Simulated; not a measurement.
# How long does r²SCAN take for CH6AlGaSi?

CH6AlGaSi has 10 atoms, and is taken here as neutral and with spin multiplicity 1. A run at the r²SCAN-D4/def2-SVP level (112 basis functions) needed 2.5 s, on 2 threads of an Arm Neoverse V1. Every run below took under ten seconds.

Neighbour distances include: Ga–Si 2.76 Å, Ga–Al 3.03 Å, Al–Si 2.43 Å, Si–C 1.95 Å. Single points, computed with an electronic-structure code. Each one ran with 2 threads of an Arm Neoverse V1.

| Method | Basis | Energy (hartree) | Wall time | Notes |
| --- | --- | --- | --- | --- |
| r²SCAN-D4 | def2-SVP (112 functions) | −2497.87557 | 2.5 s | no search from other starts |
| HF | STO-3G (47 functions) | −2466.18835 | 1.5 s |  |

No cost ratio is given, since the runs differ in settings.

The r²SCAN-D4/def2-SVP run was launched with `dft run input.yaml --threads 2 --pin off --max-ram 4350MiB --events-out events.jsonl --progress --plain --runs-dir runs`.

Each time is the wall time of a single run on a shared host, where other jobs can slow it. The times of the program are those of a development build of December 2026. Unless noted, its times include a search for a lower state from other starts. Results belong to these settings; their convergence is not shown here.
